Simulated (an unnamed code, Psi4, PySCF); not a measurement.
# C2H3Cl3: results and run times by method

C2H3Cl3 (SMILES CC(Cl)(Cl)Cl) has 8 atoms, and is taken here as neutral and with spin multiplicity 1. An NMR calculation at the ωB97X-D/pcSseg-2 level (243 basis functions) finished in PySCF, on 1 thread of an Arm Neoverse V2.

Neighbour distances: C–Cl 1.78 Å, C–C 1.51 Å, C–H 1.09 Å. Single points, run with the unnamed code. Settings: def2-SVP (97 functions). Hardware for each run: 1 thread of an Arm Neoverse V2.

| Method | Energy (hartree) | Correlation energy (hartree) | HOMO–LUMO gap (eV) | Wall time | Notes |
| --- | --- | --- | --- | --- | --- |
| PBE | −1457.44817 | – | 5.91 | 6.6 s |  |
| SVWN5 | −1452.94955 | – | 5.89 | 4.2 s |  |
| r²SCAN | −1457.98596 | – | 6.41 | 16 s |  |
| HF | −1455.46577 | – | 16.42 | 3.3 s |  |
| B3LYP | −1458.15413 | – | 7.99 | 9.3 s |  |
| HSE06 | −1457.54520 | – | 7.73 | 9.6 s |  |
| PBE0 | −1457.57290 | – | 8.53 | 9.0 s |  |
| PBE-QIDH | −1457.23111 | – | – | 12 s | 17 frozen orbitals |
| MP2 | −1456.15860 | −0.69283 | – | 3.9 s | 17 frozen orbitals |
| RPA@PBE | −1456.53483 | −1.10737 | – | 12 s | 17 frozen orbitals |
| CCSD(T) | −1456.22935 | −0.76358 | – | 25 s | 17 frozen orbitals |

On like hardware and at like settings, PBE-QIDH took about 1.8 times as long as PBE, MP2 about 0.59 times and RPA@PBE about 1.8 times. A ratio under one can come from fewer iterations or a quieter host. No ratio to PBE is drawn for CCSD(T), since the runs differ in settings. MP2 gives 91 % of the correlation energy of CCSD(T).

The geometry is the same as above. Single points, computed with Psi4 1.11. Settings: def2-SVP (97 functions). Hardware for each run: 1 thread of an Intel Xeon 6975P-C (Granite Rapids).

| Method | Energy (hartree) | Correlation energy (hartree) | HOMO–LUMO gap (eV) | Dipole (D) | Notes |
| --- | --- | --- | --- | --- | --- |
| PBE | −1457.44817 | – | 5.91 | 1.62 | also forces |
| r²SCAN | −1457.98574 | – | 6.41 | 1.82 |  |
| HF | −1455.46577 | – | 16.42 | 1.94 | also forces |
| HSE06 | −1457.63405 | – | 7.73 | 1.74 | also forces |
| B2PLYP | −1457.58216 | – | – | – | 17 frozen orbitals; density fitting for correlation |
| MP2 | −1456.15860 | −0.69283 | – | – | 17 frozen orbitals |
| MP3 | −1456.20218 | −0.73641 | – | – | 17 frozen orbitals |
| CCSD(T) | −1456.22935 | −0.76358 | – | – | 17 frozen orbitals |

MP2 gives 91 % of the correlation energy of CCSD(T).

Neighbour distances: C–Cl 1.78 Å, C–C 1.51 Å, C–H 1.09 Å. NMR calculations, run with PySCF 2.14.0 (with in-house routines). Settings: pcSseg-2 (243 functions); density fitting. Hardware for each run: 1 thread of an Arm Neoverse V2.

| Method | Mean C shielding (ppm) | Mean H shielding (ppm) | HOMO–LUMO gap (eV) |
| --- | --- | --- | --- |
| KT3 | 95.4 | 29.09 | 5.48 |
| ωB97X-D | 101.9 | 29.27 | 11.75 |

The CCSD(T)/def2-SVP (Psi4) run was launched with `python c2h3cl3.py`.

Each time is the wall time of a single run on a shared host, where other jobs can slow it. The times of the unnamed code are those of a development build of December 2026. Unless noted, its times include a search for a lower state from other starts. The results hold for the settings shown, and need not be converged.
